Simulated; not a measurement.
# What PBE and CCSD(T) cost for CH7AsZn

CH7AsZn has 10 atoms, and is taken here as neutral and with spin multiplicity 1. A run at the CCSD(T)/def2-TZVPP level (241 basis functions) took 1.7 min, on 8 threads of an Arm Neoverse V1. Every run below took under five minutes.

Neighbour distances include: Zn–As 2.39 Å, Zn–C 1.95 Å, As–H 1.53 Å, C–H 1.09 Å. No bond of normal length joins CH5AsZn and H2, which come within 3.09 Å. The geometry need not be a minimum. Single points, computed with an electronic-structure code. Hardware for each run: 8 threads of an Arm Neoverse V1.

| Method | Basis | Energy (hartree) | Correlation energy (hartree) | HOMO–LUMO gap (eV) | Wall time | Notes |
| --- | --- | --- | --- | --- | --- | --- |
| LDA | def2-TZVPP (241 functions) | −4050.96498 | – | – | 0.80 s |  |
| PBE-D4 | def2-TZVPP (241 functions) | −4056.91661 | – | – | 1.2 s |  |
| B97M-V | def2-TZVPP (241 functions) | −4056.81286 | – | – | 6.0 s |  |
| r²SCAN-D4 | def2-TZVPP (241 functions) | −4057.53340 | – | – | 2.8 s |  |
| HF | STO-3G (48 functions) | −4007.90256 | – | – | 0.95 s |  |
| B3LYP-D4 | def2-TZVPP (241 functions) | −4057.69937 | – | – | 1.8 s |  |
| PBE0-D4 | def2-TZVPP (241 functions) | −4057.01009 | – | 6.34 | 2.0 s |  |
| ωB97M-V | def2-TZVPP (241 functions) | −4057.31241 | – | – | 5.5 s |  |
| PBE-QIDH | def2-TZVPP (241 functions) | −4056.43115 | – | – | 3.4 s | 19 frozen orbitals |
| MP2 | def2-QZVPP (456 functions) | −4055.35576 | −1.33641 | – | 13 s | 19 frozen orbitals |
| RPA@PBE | def2-TZVPP (241 functions) | −4055.33098 | −1.47143 | – | 3.0 s | 19 frozen orbitals |
| CCSD(T) | def2-TZVPP (241 functions) | −4054.95120 | −1.02122 | – | 1.7 min | 19 frozen orbitals |

At the same numerical settings on the same kind of machine, PBE-QIDH/def2-TZVPP took about 2.8 times as long as PBE-D4/def2-TZVPP, RPA@PBE/def2-TZVPP about 2.5 times and CCSD(T)/def2-TZVPP about 87 times. No ratio to PBE-D4/def2-TZVPP is drawn for MP2/def2-QZVPP, since the runs differ in settings.

The CCSD(T)/def2-TZVPP run was launched with `dft run in.yaml --threads 8 --pin off --events-out ev --progress --plain --max-ram 19148MiB`.

Times are wall-clock times, each measured once on a host shared with other jobs, which makes it rough. The times of the program are those of a development build of December 2026. Unless noted, its times include a search for a lower state from other starts. Results belong to these settings; their convergence is not shown here.
